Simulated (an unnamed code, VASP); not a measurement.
# How long does r²SCAN take for Mg2BeS3?

The system is a crystal of composition Mg2BeS3. A relaxation of cell and atoms at the r²SCAN+rVV10 level (6 atoms, 8×8×6 k mesh) needed 4.0 min in the unnamed code, on 2 threads of an Arm Neoverse V1.

Starting cell: 6 atoms, space group Cm, edges of 6.857, 6.857 and 6.213 Å, angles of 125.3°, 125.3° and 29.1°, 19.00 Å³ per atom. Relaxation of cell and atoms, computed with the unnamed code. Settings: plane waves to 500 eV with PAW; an 8×8×6 k mesh; no spin polarisation. r²SCAN+rVV10 took 4.0 min on 2 threads of an Arm Neoverse V1. Result: relaxed volume 18.78 Å³/atom, gap 3.19 eV.

The cell is the same as at the start above. Single point with forces, stress and fields on a grid, run with VASP 6.6.1. Settings: plane waves to 600 eV with PAW (Be, Mg, S); a 6×6×4 k mesh; no spin polarisation; PBEsol with 1 MPI rank on a virtual AMD Turin. Result: gap 2.56 eV, pressure 0.0 GPa, largest force 0.022 eV/Å.

A busy host probably lengthened the run of PBEsol.

The r²SCAN+rVV10 run was launched with `dft run input.yaml --threads 2 --pin off --max-ram 2211MiB --backend cpu --events-out ev --progress --plain --runs-dir out`.

Each time is the wall time of a single run on a host shared with other jobs, which makes it rough. The unnamed code was a development build of December 2026, and later builds may differ in speed. Gaps are read on the k mesh, which can miss the band edges. Results belong to these settings; their convergence is not shown here.
